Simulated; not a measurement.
# The cost of calculations on FeSi216

The system is a supercell of composition FeSi216 with a charge of +2 per cell. A run at the HSE06 level (217 atoms, 1×1×1 shifted k mesh) needed 15 min, on one NVIDIA GB300 GPU and 8 threads of an Arm Neoverse V2.

Cell: 217 atoms, edges of 16.298 Å, angles of 90°, 19.95 Å³ per atom. Single point with forces, populations and analysis of states, run with an electronic-structure code. Settings: plane waves to 420 eV with PAW; a 1×1×1 shifted k mesh; spin-polarised; symmetry off. HSE06 took 15 min on one NVIDIA GB300 GPU and 8 threads of an Arm Neoverse V2. Result: largest force 0.561 eV/Å.

At one k point in this cell, the results of HSE06 may be off. The forces show that the atoms are well away from equilibrium.

Starting cell: 217 atoms, edges of 16.298 Å, angles of 90°, 19.95 Å³ per atom. Its atoms' positions may differ from those above. Relaxation of the atoms, computed with an electronic-structure code. Further output: populations. Settings: plane waves to 420 eV with PAW; a 1×1×1 shifted k mesh; spin-polarised; symmetry off. PBEsol took 28 s on one NVIDIA GB200 GPU and 8 threads of an Arm Neoverse V2. Result: gap 0.11 eV, net moment 3.98 μB.

The HSE06 run was launched with `dft run in.yaml --threads 8 --pin off --max-ram 118750MiB --runs-dir r --events-out ev --progress --plain --backend cuda --devices 0,`.

Each time is the wall time of a single run on a host shared with other jobs, which makes it rough. Other jobs may have used the GPU too. The program was a development build of December 2026, and later builds may differ in speed. With spin, its times can include a search for a lower state. Gaps lie between the cell's highest filled and lowest empty level on the k mesh. Results belong to these settings; their convergence is not shown here.
